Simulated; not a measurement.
# The cost of calculations on Th2N2Te

The system is a crystal of composition Th2N2Te. A run at the HSE06 level (5 atoms, 6×6×6 k mesh) took 2.4 min, on 4 threads of an Arm Neoverse V2. Every run below took under five minutes.

Cell: 5 atoms, space group I4/mmm, edges of 7.194 Å, angles of 146.8°, 146.8° and 47.6°, 22.19 Å³ per atom. Single points with forces, stress, populations and fields on a grid, computed with an electronic-structure code. Settings: no spin polarisation. Each run used 4 threads of an Arm Neoverse V2.

| Method | Basis | k mesh | Gap (eV) | Pressure (GPa) | Largest force (eV/Å) | Wall time | Notes |
| --- | --- | --- | --- | --- | --- | --- | --- |
| PBE | PAW, 420 eV | 8×8×8 | 1.64 | 0.0 | 0.001 | 28 s | also bands on a path, DOS and Bader charges |
| r²SCAN | PAW, 500 eV | 8×8×8 | 2.03 | −0.2 | 0.075 | 12 s |  |
| HSE06 | PAW, 420 eV | 6×6×6 | 2.37 | −2.0 | 0.445 | 2.4 min |  |

No ratio to PBE is drawn for r²SCAN or HSE06, since the runs differ in settings.

Starting cell: 5 atoms, space group I4/mmm, edges of 4.098, 4.098 and 7.130 Å, angles of 73.3°, 73.3° and 90°, 21.88 Å³ per atom. Relaxation of cell and atoms, computed with an electronic-structure code. Further output: DOS, Bader charges, populations and fields on a grid. Settings: plane waves to 500 eV with PAW; a 6×6×6 k mesh; no spin polarisation; started from an earlier run. r²SCAN took 84 s on 2 threads of an Arm Neoverse V1. Result: relaxed volume 22.18 Å³/atom, gap 2.03 eV.

The HSE06 run was launched with `dft run input.yaml --threads 4 --pin off --max-ram 8192MiB --backend cpu --events-out ev --progress --plain --runs-dir out`.

Each time is the wall time of a single run on a shared host, where other jobs can slow it. The program was a development build of December 2026, and later builds may differ in speed. Gaps are read on the k mesh, which can miss the band edges. Results belong to these settings; their convergence is not shown here.
